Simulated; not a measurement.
# Timings for C3H3FSe: r²SCAN, CCSD(T) and more

C3H3FSe (SMILES C=CC(F)=[Se]) has 8 atoms, and is taken here as neutral and with spin multiplicity 1. A run at the CCSD(T)/def2-SVP level (103 basis functions) needed 28 s, on 2 threads of an Intel Xeon at 2.5 GHz (Skylake/Cascade Lake). Every run below took under a minute.

Neighbour distances: C–Se 1.77 Å, C–F 1.34 Å, C–C 1.35 to 1.45 Å, C–H 1.09 Å. Single points, run with an electronic-structure code. Each run used 2 threads of an Intel Xeon at 2.5 GHz (Skylake/Cascade Lake).

| Method | Basis | Energy (hartree) | Correlation energy (hartree) | HOMO–LUMO gap (eV) | Dipole (D) | Wall time | Notes |
| --- | --- | --- | --- | --- | --- | --- | --- |
| PBE0 | def2-TZVPD (235 functions) | −2617.04109 | – | 3.71 | 2.84 | 20 s | also forces |
| MP2 | def2-TZVPP (214 functions) | −2615.65816 | −0.99087 | – | – | 19 s | 13 frozen orbitals |
| CCSD(T) | def2-SVP (103 functions) | −2614.97946 | −0.86535 | – | – | 28 s | 13 frozen orbitals |

No ratio to PBE0/def2-TZVPD is drawn for MP2/def2-TZVPP or CCSD(T)/def2-SVP, since the runs differ in settings.

Another geometry was used too. Neighbour distances: C–Se 1.76 Å, C–F 1.34 Å, C–C 1.34 to 1.43 Å, C–H 1.08 Å. Single point, run with an electronic-structure code. Settings: def2-SVP (103 functions); no search from other starts. r²SCAN-D4 took 2.7 s on 2 threads of an Intel Xeon at 2.5 GHz (Skylake/Cascade Lake). Result: energy −2616.90218 hartree.

The CCSD(T)/def2-SVP run was launched with `dft run input.yaml --threads 2 --pin off --max-ram 4350MiB --events-out events.jsonl --progress --plain --runs-dir runs`.

Times are wall-clock times, each measured once on a shared host, where other jobs can slow it. The program was a development build of December 2026, and later builds may differ in speed. Unless noted, its times include a search for a lower state from other starts. Results belong to these settings; their convergence is not shown here.
